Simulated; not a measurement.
# What PBE and RPA@PBE cost for CaSi2

CaSi2 has 3 atoms, and is taken here as neutral and with spin multiplicity 5, which need not be its ground state. A run at the RPA@PBE/def2-TZVP level (110 basis functions) needed 2.3 s, on 4 threads of an Arm Neoverse V1, building on an earlier run. Every run below took under a minute.

Neighbour distances: Ca–Si 3.06 Å, Si–Si 2.29 Å. Single points, computed with an electronic-structure code. Settings: unrestricted. Each one ran with 4 threads of an Arm Neoverse V1.

| Method | Basis | Energy (hartree) | Correlation energy (hartree) | Wall time | Notes |
| --- | --- | --- | --- | --- | --- |
| LDA | def2-TZVP (110 functions) | −1252.29223 | – | 1.7 s | no search from other starts; started from an earlier run |
| PBE-D4 | def2-TZVP (110 functions) | −1255.93232 | – | 1.8 s | no search from other starts; started from an earlier run |
| r²SCAN-D4 | def2-TZVP (110 functions) | −1256.34700 | – | 5.5 s | no search from other starts; started from an earlier run |
| HF | STO-3G (31 functions) | −1241.02121 | – | 0.25 s | no search from other starts |
| B3LYP-D4 | def2-TZVP (110 functions) | −1256.49332 | – | 4.4 s | no search from other starts; started from an earlier run |
| PBE0-D4 | def2-TZVP (110 functions) | −1256.02313 | – | 19 s | started from an earlier run |
| r²SCANh-D4 | def2-TZVP (110 functions) | −1256.34267 | – | 5.5 s | no search from other starts; started from an earlier run |
| PBE-QIDH | def2-TZVP (110 functions) | −1255.73274 | – | 4.3 s | 15 frozen orbitals; no search from other starts; started from an earlier run |
| MP2 | def2-TZVP (110 functions) | −1254.86879 | −0.34255 | 2.7 s | 15 frozen orbitals; no search from other starts; started from an earlier run |
| RPA@PBE | def2-TZVP (110 functions) | −1255.13460 | −0.65360 | 2.3 s | 15 frozen orbitals; no search from other starts; started from an earlier run |

No ratio to PBE-D4/def2-TZVP is drawn for the higher levels, because of different settings or a start from an earlier run.

The RPA@PBE/def2-TZVP run was launched with `dft run in.yaml --threads 4 --pin off --events-out ev --progress --plain --max-ram 3916MiB`.

Each time is the wall time of a single run on a host shared with other jobs, which makes it rough. The times of the program are those of a development build of December 2026. Unless noted, its times include a search for a lower state from other starts. Results belong to these settings; their convergence is not shown here.
